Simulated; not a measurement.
# B2H2Br2Cl2: results and run times by method

B2H2Br2Cl2 has 8 atoms, and is taken here with a charge of +1 and with spin multiplicity 2. A run at the PBE0/def2-SVPD level (192 basis functions) needed 75 s, on 2 threads of an Arm Neoverse V1. Every run below took under five minutes.

Neighbour distances: B–Br 2.12 Å, B–Cl 1.77 Å, B–H 1.20 Å. Single point, computed with an electronic-structure code. Settings: def2-SVPD (192 functions); unrestricted. PBE0 took 75 s on 2 threads of an Arm Neoverse V1. Result: energy −6117.45873 hartree.

Another geometry was used too. Neighbour distances: B–Br 2.13 Å, B–Cl 1.76 Å, B–H 1.18 Å. Single point with forces, computed with an electronic-structure code. Settings: cc-pVDZ (128 functions); unrestricted. ωB97X-V took 37 s on 8 threads of an Arm Neoverse V2. Result: energy −6118.67050 hartree.

The PBE0/def2-SVPD run was launched with `dft run input.yaml --threads 2 --pin off --max-ram 6090MiB --events-out events.jsonl --progress --plain --runs-dir runs`.

Times are wall-clock times, each measured once on a shared host, where other jobs can slow it. The program was a development build of December 2026, and later builds may differ in speed. Unless noted, its times include a search for a lower state from other starts. The results hold for the settings shown, and need not be converged.
